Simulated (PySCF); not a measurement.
# The cost of calculations on C4H5N2

C4H5N2 (SMILES Cn1[c]ncc1) has 11 atoms, and is taken here as neutral and with spin multiplicity 2. A run at the PBE0-D3(BJ)/def2-TZVP level (216 basis functions) took 16 s in PySCF, on 1 thread of an Intel Xeon Platinum 8581C (Emerald Rapids). Every run below took under a minute.

Neighbour distances: C–N 1.27 to 1.44 Å, C–C 1.37 Å, C–H 1.09 to 1.10 Å. Single points, computed with PySCF 2.14.0 (with in-house routines). Settings: def2-TZVP (216 functions); unrestricted; density fitting. Each one ran with 1 thread of an Intel Xeon Platinum 8581C (Emerald Rapids).
- HF: 6.7 s; energy −263.28738 hartree, dipole 3.99 D
- M06-2X: 32 s; energy −264.82144 hartree, dipole 4.01 D
- PBE0-D3(BJ): 16 s; energy −264.63103 hartree, dipole 3.94 D

At the same numerical settings on the same kind of machine, PBE0-D3(BJ) took about 2.4 times as long as HF. No ratio to HF is drawn for M06-2X, since the runs differ in settings.

Each time is the wall time of a single run on a shared host, where other jobs can slow it. Results belong to these settings; their convergence is not shown here.
